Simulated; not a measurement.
# AlBSnH5O: results and run times by method

AlBSnH5O has 9 atoms, and is taken here as neutral and with spin multiplicity 2. A run at the CCSD(T)/def2-SVP level (97 basis functions) needed 32 s, on 2 threads of an Arm Neoverse V2.

Neighbour distances include: Al–Sn 2.76 Å, Al–O 1.71 Å, B–O 1.34 Å, Sn–H 1.78 to 2.05 Å. Single points, run with an electronic-structure code. Settings: unrestricted; core potential. Each one ran with 2 threads of an Arm Neoverse V2.

| Method | Basis | Energy (hartree) | Correlation energy (hartree) | Dipole (D) | Wall time | Notes |
| --- | --- | --- | --- | --- | --- | --- |
| PBE0 | def2-TZVPD (221 functions) | −559.67283 | – | 1.53 | 16 s | also forces |
| MP2 | def2-TZVPP (224 functions) | −558.56696 | −0.72615 | – | 9.9 s | 11 frozen orbitals |
| CCSD(T) | def2-SVP (97 functions) | −558.11257 | −0.48864 | – | 32 s | 11 frozen orbitals |

No ratio to PBE0/def2-TZVPD is drawn for MP2/def2-TZVPP or CCSD(T)/def2-SVP, since the runs differ in settings.

The CCSD(T)/def2-SVP run was launched with `dft run input.yaml --threads 2 --pin off --max-ram 4350MiB --events-out events.jsonl --progress --plain --runs-dir runs`.

Each time is the wall time of a single run on a host shared with other jobs, which makes it rough. The program was a development build of December 2026, and later builds may differ in speed. Unless noted, its times include a search for a lower state from other starts. Results belong to these settings; their convergence is not shown here.
